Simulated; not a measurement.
# B2SiH3OF: results and run times by method

B2SiH3OF has 8 atoms, and is taken here as neutral and with spin multiplicity 1. A run at the CCSD(T)/def2-TZVPP level (208 basis functions) took 42 s, on 2 threads of an Intel Xeon Platinum 8581C (Emerald Rapids). Every run below took under a minute.

Neighbour distances include: Si–O 1.72 Å, B–Si 2.04 to 2.44 Å, B–F 1.31 Å, B–O 1.37 Å. Single points, computed with an electronic-structure code. Each run used 2 threads of an Intel Xeon Platinum 8581C (Emerald Rapids).

| Method | Basis | Energy (hartree) | Correlation energy (hartree) | HOMO–LUMO gap (eV) | Dipole (D) | Wall time | Notes |
| --- | --- | --- | --- | --- | --- | --- | --- |
| LDA | def2-TZVPP (208 functions) | −513.33052 | – | 1.99 | – | 0.85 s |  |
| BLYP-D4 | def2-TZVPP (208 functions) | −516.20161 | – | 2.23 | – | 1.4 s |  |
| B97M-V | def2-TZVPP (208 functions) | −516.12432 | – | 2.55 | – | 4.8 s |  |
| r²SCAN-D4 | def2-TZVPP (208 functions) | −516.09440 | – | 2.53 | 0.87 | 2.8 s | also forces |
| HF | cc-pVDZ (89 functions) | −514.42324 | – | – | – | 0.35 s |  |
| HSE06-D4 | def2-TZVPP (208 functions) | −515.84953 | – | 3.52 | – | 1.9 s |  |
| LC-ωPBE | def2-TZVPP (208 functions) | −515.99424 | – | 9.34 | – | 1.7 s |  |
| PBE0-D4 | def2-TZVPP (208 functions) | −515.86730 | – | 4.31 | – | 1.7 s |  |
| PBE-QIDH | def2-TZVPP (208 functions) | −515.74592 | – | – | – | 3.5 s | 9 frozen orbitals |
| MP2 | aug-cc-pVTZ (303 functions) | −515.32292 | −0.79839 | – | – | 7.0 s | 9 frozen orbitals |
| RPA@PBE | def2-TZVPP (208 functions) | −515.74227 | −1.27603 | – | – | 3.3 s | 9 frozen orbitals |
| CCSD(T) | def2-TZVPP (208 functions) | −515.37226 | −0.84194 | – | – | 42 s | 9 frozen orbitals |

At the same numerical settings on the same kind of machine, PBE-QIDH/def2-TZVPP took about 2.5 times as long as BLYP-D4/def2-TZVPP, RPA@PBE/def2-TZVPP about 2.4 times and CCSD(T)/def2-TZVPP about 30 times. No ratio to BLYP-D4/def2-TZVPP is drawn for r²SCAN-D4/def2-TZVPP or MP2/aug-cc-pVTZ, since the runs differ in settings.

The CCSD(T)/def2-TZVPP run was launched with `dft run in.yaml --threads 2 --pin off --events-out ev --progress --plain --max-ram 4352MiB`.

Each time is the wall time of a single run on a host shared with other jobs, which makes it rough. The program was a development build of December 2026, and later builds may differ in speed. Unless noted, its times include a search for a lower state from other starts. Results belong to these settings; their convergence is not shown here.
